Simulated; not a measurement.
# What HF and r²SCAN cost for CHF3Si2

CHF3Si2 (SMILES [CH]=[Si](F)[Si+](F)F) has 7 atoms, and is taken here with a charge of +1 and with spin multiplicity 2. A run at the r²SCAN-D4/def2-SVP level (97 basis functions) needed 4.2 s, on 2 threads of an Intel Xeon Platinum 8259CL (Cascade Lake). Every run below took under ten seconds.

Neighbour distances: Si–Si 2.33 Å, Si–F 1.57 to 1.59 Å, Si–C 1.76 Å, C–H 1.09 Å. Single points, run with an electronic-structure code. Settings: unrestricted. Each run used 2 threads of an Intel Xeon Platinum 8259CL (Cascade Lake).
- r²SCAN-D4 (def2-SVP, 97 functions; no search from other starts): 4.2 s; energy −916.25387 hartree
- HF (STO-3G, 39 functions): 1.9 s; energy −903.02012 hartree

No ratio is drawn from the two times, since the runs differ in settings. ⟨S²⟩ of the unrestricted determinant reaches 1.49, against 0.75 for a pure spin state.

The r²SCAN-D4/def2-SVP run was launched with `dft run input.yaml --threads 2 --pin off --max-ram 4350MiB --events-out events.jsonl --progress --plain --runs-dir runs`.

Times are wall-clock times, each measured once on a host shared with other jobs, which makes it rough. The times of the program are those of a development build of December 2026. Unless noted, its times include a search for a lower state from other starts. Results belong to these settings; their convergence is not shown here.
